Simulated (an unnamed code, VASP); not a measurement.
# FeSi: results and run times by method

The system is a crystal of composition FeSi. A relaxation of cell and atoms at the HSE06 level (8 atoms, 4×4×4 k mesh) took 81 s in the unnamed code, on 8 threads of an Intel Xeon 6975P-C (Granite Rapids).

Starting cell: 8 atoms, space group P2_13, edges of 4.551 Å, angles of 90°, 11.78 Å³ per atom. Relaxations of cell and atoms, run with the unnamed code. Settings: a 4×4×4 k mesh; no spin polarisation.

| Method | Basis | Relaxed volume (Å³/atom) | Gap (eV) | Wall time | Hardware | Notes |
| --- | --- | --- | --- | --- | --- | --- |
| PBE | PAW, 420 eV | 11.01 | 0.18 | 14 s | 2 threads, AMD EPYC 7R43 (Zen 3) |  |
| r²SCAN | PAW, 500 eV | 10.67 | 0.36 | 21 s | 4 threads, Arm Neoverse V1 |  |
| HSE06 | PAW, 420 eV | 10.51 | 1.47 | 81 s | 8 threads, Intel Xeon 6975P-C (Granite Rapids) | also fields on a grid |

No ratio to PBE is drawn for r²SCAN or HSE06, since the runs differ in hardware and settings. The cell relaxes to 10.51 Å³ per atom with HSE06, against 11.01 with PBE.

The cell is the same as at the start above. Single points with forces and stress, computed with VASP 6.6.1.

| Method | Basis | k mesh | Gap (eV) | Pressure (GPa) | Largest force (eV/Å) | Net moment (μB) | Hardware | Notes |
| --- | --- | --- | --- | --- | --- | --- | --- | --- |
| PBE | PAW (Fe, Si), 600 eV | 8×8×8 | none | −10.2 | 0.114 | 3.90 | 4 MPI ranks, Intel Xeon Platinum 8375C (Ice Lake) | spin-polarised; also populations |
| r²SCAN | PAW (Fe, Si), 600 eV | 8×8×8 | none | −13.8 | 0.200 | 4.68 | 4 MPI ranks, Intel Xeon Platinum 8375C (Ice Lake) | spin-polarised; also populations |
| HSE06 | PAW (Fe, Si), 520 eV | 4×4×4 | 1.44 | −23.3 | 0.364 | – | 1 MPI rank, Intel Xeon | no spin polarisation |

The HSE06 (unnamed code) run was launched with `dft run input.yaml --threads 8 --pin off --max-ram 20480MiB --backend cpu --events-out ev --progress --plain --runs-dir out`.

Each time is the wall time of a single run on a shared host, where other jobs can slow it. The times of the unnamed code are those of a development build of December 2026. Gaps are read on the k mesh, which can miss the band edges. Results belong to these settings; their convergence is not shown here.
